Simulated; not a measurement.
# What r²SCAN and CCSD(T) cost for C3H10ClPSi2

C3H10ClPSi2 (SMILES C[SiH]1P[SiH2]CC1Cl) has 17 atoms, and is taken here as neutral and with spin multiplicity 1. A run at the CCSD(T)/def2-SVP level (164 basis functions) needed 43 s, on 4 threads of an Arm Neoverse V1.

Neighbour distances include: Si–P 2.29 to 2.30 Å, C–Cl 1.83 Å, Si–C 1.88 to 1.92 Å, C–C 1.52 Å. Single points, run with an electronic-structure code. Each one ran with 4 threads of an Arm Neoverse V1.
- MP2 (def2-TZVPP, 401 functions; 23 frozen orbitals): 16 s; energy −1498.75981 hartree, correlation energy −1.10878 hartree
- CCSD(T) (def2-SVP, 164 functions; 23 frozen orbitals): 43 s; energy −1498.03817 hartree, correlation energy −0.99805 hartree

No cost ratio is given, since the runs differ in settings.

Another geometry was used too. Neighbour distances include: Si–P 2.25 Å, C–Cl 1.80 Å, Si–C 1.90 to 1.93 Å, C–C 1.51 Å. Single point, run with an electronic-structure code. Settings: def2-SVP (164 functions); no search from other starts. r²SCAN-D4 took 2.4 s on 4 threads of an Arm Neoverse V1. Result: energy −1500.21794 hartree.

The CCSD(T)/def2-SVP run was launched with `dft run input.yaml --threads 4 --pin off --max-ram 7830MiB --events-out events.jsonl --progress --plain --runs-dir runs`.

Each time is the wall time of a single run on a host shared with other jobs, which makes it rough. The program was a development build of December 2026, and later builds may differ in speed. Unless noted, its times include a search for a lower state from other starts. The results hold for the settings shown, and need not be converged.
